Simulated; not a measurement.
# How long does CCSDT(Q) take for Ge2NH?

Ge2NH has 4 atoms, and is taken here as neutral and with spin multiplicity 3, which need not be its ground state. A run at the CCSDT(Q)/cc-pVDZ level (73 basis functions) took 11 min, on 1 thread of an Intel Xeon at 2.5 GHz.

Neighbour distances: Ge–N 1.68 to 1.82 Å, Ge–H 1.61 Å. Single points, run with an electronic-structure code. Each one ran with 1 thread of an Intel Xeon at 2.5 GHz.

| Method | Basis | Energy (hartree) | Correlation energy (hartree) | Wall time | Notes |
| --- | --- | --- | --- | --- | --- |
| PBE | cc-pVDZ (73 functions) | −4208.53157 | – | 11 s | unrestricted |
| r²SCAN | cc-pVDZ (73 functions) | −4209.16550 | – | 18 s | unrestricted |
| HF | cc-pVDZ (73 functions) | −4205.62438 | – | 58 s | unrestricted |
| B3LYP | cc-pVDZ (73 functions) | −4209.30686 | – | 10 s | unrestricted |
| PBE0 | cc-pVDZ (73 functions) | −4208.62424 | – | 11 s | unrestricted |
| ωB97M-V | cc-pVDZ (73 functions) | −4208.96576 | – | 34 s | unrestricted |
| PBE-QIDH | cc-pVDZ (73 functions) | −4207.82162 | – | 16 s | 29 frozen orbitals; unrestricted |
| MP2 | cc-pVDZ (73 functions) | −4205.91932 | −0.29492 | 81 s | 29 frozen orbitals; unrestricted; also forces |
| RPA@PBE | cc-pVDZ (73 functions) | −4206.08916 | −0.52921 | 15 s | 29 frozen orbitals; unrestricted |
| SC-NEVPT2(2,4) | STO-3G (42 functions) | −4157.86841 | – | 20 s | frozen core; restricted open-shell; also forces |
| CCSD(T) | 6-31G (69 functions) | −4240.00507 | −0.24219 | 95 s | 29 frozen orbitals; restricted open-shell; scalar-relativistic |
| CCSDT(Q) | cc-pVDZ (73 functions) | −4205.97393 | −0.34953 | 11 min | 29 frozen orbitals; unrestricted |

No ratio to PBE/cc-pVDZ is drawn for the higher levels, because of different settings or searches for a lower state. ⟨S²⟩ of the unrestricted determinant reaches 2.29, against 2.00 for a pure spin state. The T1 diagnostic reaches 0.060, so coupled cluster is less dependable here than usual. A busy host probably lengthened the run of HF/cc-pVDZ.

The CCSDT(Q)/cc-pVDZ run was launched with `dft run in.yaml --threads 1 --pin off --events-out ev --progress --plain --max-ram 2393MiB`.

Each time is the wall time of a single run on a shared host, where other jobs can slow it. The times of the program are those of a development build of December 2026. Unless noted, its times include a search for a lower state from other starts. Results belong to these settings; their convergence is not shown here.
